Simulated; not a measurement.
Sr2O2: results and run times by method

Sr2O2 has 4 atoms, and is taken here with a charge of −1 and with spin multiplicity 2. A run at the CCSD(T)/def2-TZVPPD level (160 basis functions) took 5.3 min, on 2 threads of an Arm Neoverse V2, building on an earlier run. Every run below took under ten minutes.

Neighbour distances: Sr–Sr 3.27 Å, Sr–O 2.19 Å. Single points, run with an electronic-structure code. Settings: unrestricted; no search from other starts; core potential; started from an earlier run. Each run used 2 threads of an Arm Neoverse V2.

Method        Basis                        Energy (hartree)  Correlation energy (hartree)  Wall time  Notes
PBE-D4        def2-TZVPD (146 functions)   −211.92783        –                             3.4 s
B97M-V        def2-TZVPD (146 functions)   −212.04665        –                             16 s
r²SCAN-D4     def2-TZVPD (146 functions)   −212.02375        –                             8.5 s
B3LYP-D4      def2-TZVPD (146 functions)   −212.09160        –                             4.9 s
CAM-B3LYP-D4  def2-TZVPD (146 functions)   −211.94880        –                             6.5 s
ωB97M-V       def2-TZVPD (146 functions)   −211.87400        –                             39 s
MP2           def2-TZVPD (146 functions)   −211.43674        −0.88779                      2.5 s      2 frozen orbitals
RPA@PBE       def2-TZVPD (146 functions)   −211.79501        −1.31413                      6.5 s      2 frozen orbitals
CCSD(T)       def2-TZVPPD (160 functions)  −211.56755        −1.01422                      5.3 min    2 frozen orbitals

No ratio to PBE-D4/def2-TZVPD is drawn for the higher levels, because of different settings or a start from an earlier run. The highest filled level lies above zero in at least one run, where the extra charge is then held only by the finite basis. The T1 diagnostic reaches 0.074, so coupled cluster is less dependable here than usual.

The CCSD(T)/def2-TZVPPD run was launched with:
    dft run in.yaml --threads 2 --pin off --events-out ev --progress --plain --max-ram 4352MiB

Times are wall-clock times, each measured once on a shared host, where other jobs can slow it. The program was a development build of December 2026, and later builds may differ in speed. Results belong to these settings; their convergence is not shown here.
